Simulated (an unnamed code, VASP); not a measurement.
# Cl12 at 2 levels of theory: results, times and hardware

The system is a disordered cell of composition Cl12. A relaxation of the atoms at the r²SCAN-D3(BJ) level (12 atoms, 1×1×1 k mesh) finished in 3.4 min in the unnamed code, on 1 thread of an Arm Neoverse V1.

Starting cell: 12 atoms, edges of 7.114 Å, angles of 90°, 30.00 Å³ per atom. Relaxation of the atoms, run with the unnamed code. Settings: plane waves to 500 eV with PAW; a 1×1×1 k mesh; no spin polarisation. r²SCAN-D3(BJ) took 3.4 min on 1 thread of an Arm Neoverse V1. Result: gap 1.80 eV.

Another structure of this composition: 12 atoms, edges of 7.399 Å, angles of 90°, 33.75 Å³ per atom. Single point with forces and stress, run with VASP 6.6.1. Settings: plane waves to 520 eV with PAW (Cl); a 1×1×1 k mesh; no spin polarisation; PBEsol. Result: pressure −0.5 GPa, largest force 0.245 eV/Å.

The r²SCAN-D3(BJ) run was launched with `dft run input.yaml --threads 1 --pin off --max-ram 3072MiB --backend cpu --events-out ev --progress --plain --runs-dir out`.

Times are wall-clock times, each measured once on a shared host, where other jobs can slow it. The times of the unnamed code are those of a development build of December 2026. Gaps lie between the cell's highest filled and lowest empty level on the k mesh. The 1×1×1 mesh is coarse, and a denser one would cost more. The results hold for the settings shown, and need not be converged.
